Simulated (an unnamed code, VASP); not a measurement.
# AsP: results and run times by method

The system is a periodic cell of composition AsP. A run at the HSE06 level (8 atoms, 6×6×6 k mesh) finished in the unnamed code, on 4 threads of an Intel Xeon Platinum 8488C (Sapphire Rapids).

Starting cell: 8 atoms, space group P1, edges of 5.792, 5.792 and 5.890 Å, angles of 99.8°, 99.8° and 108.1°, 22.48 Å³ per atom. Relaxations of cell and atoms, computed with VASP 6.6.1. Settings: a 4×4×4 k mesh; no spin polarisation.

| Method | Basis | Relaxed volume (Å³/atom) | Gap (eV) | Wall time | Hardware |
| --- | --- | --- | --- | --- | --- |
| LDA | PAW (As, P), 500 eV | 19.31 | 0.53 | 21 min | 1 MPI rank, Intel Xeon |
| PBEsol-D3(BJ) | PAW (As, P), 500 eV | 18.32 | 0.31 | 21 min | 1 MPI rank, AMD EPYC (Zen 5) |
| r²SCAN+rVV10 | PAW (As, P), 550 eV | 21.48 | 0.15 | 3.0 h | 1 MPI rank, Intel Xeon |

No ratio to LDA is drawn for r²SCAN+rVV10, since the runs differ in settings. The time of r²SCAN+rVV10 includes a first relaxation with PBE, which took 32 min.

Another cell: 8 atoms, space group P1, edges of 5.288, 5.290 and 5.390 Å, angles of 103.2°, 102.9° and 96.1°, 17.64 Å³ per atom. Single points with forces, stress and bands on a path, computed with the unnamed code. Settings: plane waves to 420 eV with PAW; no spin polarisation.

| Method | k mesh | Gap (eV) | Pressure (GPa) | Largest force (eV/Å) | Hardware | Notes |
| --- | --- | --- | --- | --- | --- | --- |
| LDA-D3(BJ) | 8×8×8 | none | 0.0 | 0.001 | 4 threads, Intel Xeon at 2.5 GHz (Skylake/Cascade Lake) | also DOS and fields on a grid |
| HSE06 | 6×6×6 | none | 7.1 | 0.374 | 4 threads, Intel Xeon Platinum 8488C (Sapphire Rapids) |  |

The HSE06 run was launched with `dft run input.yaml --threads 4 --pin off --max-ram 10240MiB --backend cpu --events-out ev --progress --plain --runs-dir out`.

Each time is the wall time of a single run on a host shared with other jobs, which makes it rough. Gaps are read on the k mesh, which can miss the band edges. The results hold for the settings shown, and need not be converged.
